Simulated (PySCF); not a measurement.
# Timings for C3H7BrOSi: KT2, B3LYP and more

C3H7BrOSi (SMILES Br[SiH2]OC1CC1) has 13 atoms, and is taken here as neutral and with spin multiplicity 1. An NMR calculation at the B3LYP/pcSseg-1 level (168 basis functions) needed 30 s in PySCF, on 1 thread of an Arm Neoverse N1. Every run below took under a minute.

Neighbour distances include: Si–Br 2.21 Å, Si–O 1.66 Å, C–O 1.39 Å, C–C 1.49 to 1.51 Å. NMR calculations, computed with PySCF 2.14.0 (with in-house routines). Settings: pcSseg-1 (168 functions); density fitting. Each one ran with 1 thread of an Arm Neoverse N1.

| Method | Mean C shielding (ppm) | Mean H shielding (ppm) | HOMO–LUMO gap (eV) | Wall time |
| --- | --- | --- | --- | --- |
| KT2 | 160.8 | 28.71 | 5.76 | 40 s |
| KT3 | 160.0 | 28.92 | 5.93 | 40 s |
| B3LYP | 157.2 | 29.01 | 7.71 | 30 s |
| PBE0 | 162.7 | 28.86 | 8.13 | 29 s |
| mPW1PW91 | 161.7 | 28.93 | 8.17 | 29 s |

At the same numerical settings on the same kind of machine, PBE0 took about 0.71 times as long as KT2. A ratio under one can come from fewer iterations or a quieter host.

Each time is the wall time of a single run on a shared host, where other jobs can slow it. Results belong to these settings; their convergence is not shown here.
